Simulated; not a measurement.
# The cost of calculations on BaCaSe2

The system is a crystal of composition BaCaSe2. A run at the G₀W₀@PBE level (4 atoms, 4×4×2 k mesh) needed 6.2 min, on 2 threads of an Arm Neoverse N1.

Cell: 4 atoms, space group P4/mmm, edges of 4.494, 4.494 and 6.347 Å, angles of 90°, 32.04 Å³ per atom. Single points, run with an electronic-structure code. Settings: no spin polarisation. Each one ran with 2 threads of an Arm Neoverse N1.

| Method | Basis | k mesh | Gap (eV) | Pressure (GPa) | Wall time | Notes |
| --- | --- | --- | --- | --- | --- | --- |
| PBE | PAW, 420 eV | 6×6×4 | 2.00 | 0.3 | 15 s | also forces, stress and bands on a path |
| r²SCAN | PAW, 500 eV | 6×6×4 | 2.40 | 0.0 | 24 s | also forces, stress and bands on a path |
| HSE06 | PAW, 420 eV | 4×4×4 | 2.88 | −0.1 | 4.2 min | also forces, stress, bands on a path and fields on a grid |
| PBE0 | PAW, 420 eV | 4×4×4 | 3.56 | −0.1 | 4.2 min | also forces, stress, bands on a path and fields on a grid |
| G₀W₀@PBE | PAW, 420 eV | 4×4×2 | 3.30 | – | 6.2 min | 382 empty bands; screening to 120 eV; contour deformation |

No ratio to PBE is drawn for the higher levels, since the runs differ in settings. The 3.30 eV of G₀W₀@PBE is a quasiparticle gap; its starting point has 1.99 eV.

Starting cell: 4 atoms, space group P4/mmm, edges of 4.505, 4.505 and 6.363 Å, angles of 90°, 32.28 Å³ per atom. Relaxation of cell and atoms, computed with an electronic-structure code. Settings: plane waves to 500 eV with PAW; a 6×6×4 k mesh; no spin polarisation. r²SCAN took 60 s on 2 threads of an Arm Neoverse N1. Result: relaxed volume 32.04 Å³/atom, gap 2.40 eV.

The G₀W₀@PBE run was launched with `dft run input.yaml --threads 2 --pin off --max-ram 2211MiB --backend cpu --events-out ev --progress --plain --runs-dir out`.

Each time is the wall time of a single run on a shared host, where other jobs can slow it. The times of the program are those of a development build of December 2026. Gaps are read on the k mesh, which can miss the band edges. Results belong to these settings; their convergence is not shown here.
